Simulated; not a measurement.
# How long does r²SCAN take for Ga2H2Cl4?

Ga2H2Cl4 has 8 atoms, and is taken here as neutral and with spin multiplicity 1. A run at the r²SCAN-D4/def2-SVP level (146 basis functions) finished in 3.6 s, on 2 threads of an Arm Neoverse V2. Every run below took under ten seconds.

Neighbour distances: Ga–Cl 2.09 to 2.64 Å, Ga–H 1.54 Å, Cl–H 1.28 Å. Single points, run with an electronic-structure code. Hardware for each run: 2 threads of an Arm Neoverse V2.
- r²SCAN-D4 (def2-SVP, 146 functions; no search from other starts): 3.6 s; energy −5690.70741 hartree, HOMO–LUMO gap 4.40 eV
- HF (STO-3G, 74 functions): 3.9 s; energy −5621.39915 hartree

No ratio is drawn from the two times, since the runs differ in settings.

The r²SCAN-D4/def2-SVP run was launched with `dft run input.yaml --threads 2 --pin off --max-ram 6090MiB --events-out events.jsonl --progress --plain --runs-dir runs`.

Each time is the wall time of a single run on a host shared with other jobs, which makes it rough. The program was a development build of December 2026, and later builds may differ in speed. Unless noted, its times include a search for a lower state from other starts. The results hold for the settings shown, and need not be converged.
